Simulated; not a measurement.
# CH7NSSi3 at 2 levels of theory: results, times and hardware

CH7NSSi3 (SMILES N#C[Si]([SiH3])([SiH3])S) has 13 atoms, and is taken here as neutral and with spin multiplicity 3, which need not be its ground state. A run at the PBE0/def2-SVPD level (195 basis functions) took 68 s, on 2 threads of an AMD EPYC (Zen 3). Every run below took under five minutes.

Neighbour distances include: Si–S 2.16 Å, Si–Si 2.35 Å, Si–C 1.87 Å, C–N 1.16 Å. Single point, computed with an electronic-structure code. Settings: def2-SVPD (195 functions); unrestricted. PBE0 took 68 s on 2 threads of an AMD EPYC (Zen 3). Result: energy −1362.49886 hartree.

Another geometry was used too. Neighbour distances include: Si–S 2.20 Å, Si–Si 2.33 to 2.34 Å, Si–C 1.88 Å, C–N 1.15 Å. Single point, run with an electronic-structure code. Settings: def2-SVP (135 functions); unrestricted; no search from other starts. r²SCAN-D4 took 18 s on 2 threads of an AMD EPYC (Zen 3). Result: energy −1362.95126 hartree.

The PBE0/def2-SVPD run was launched with `dft run input.yaml --threads 2 --pin off --max-ram 5220MiB --events-out events.jsonl --progress --plain --runs-dir runs`.

Each time is the wall time of a single run on a shared host, where other jobs can slow it. The times of the program are those of a development build of December 2026. Unless noted, its times include a search for a lower state from other starts. The results hold for the settings shown, and need not be converged.
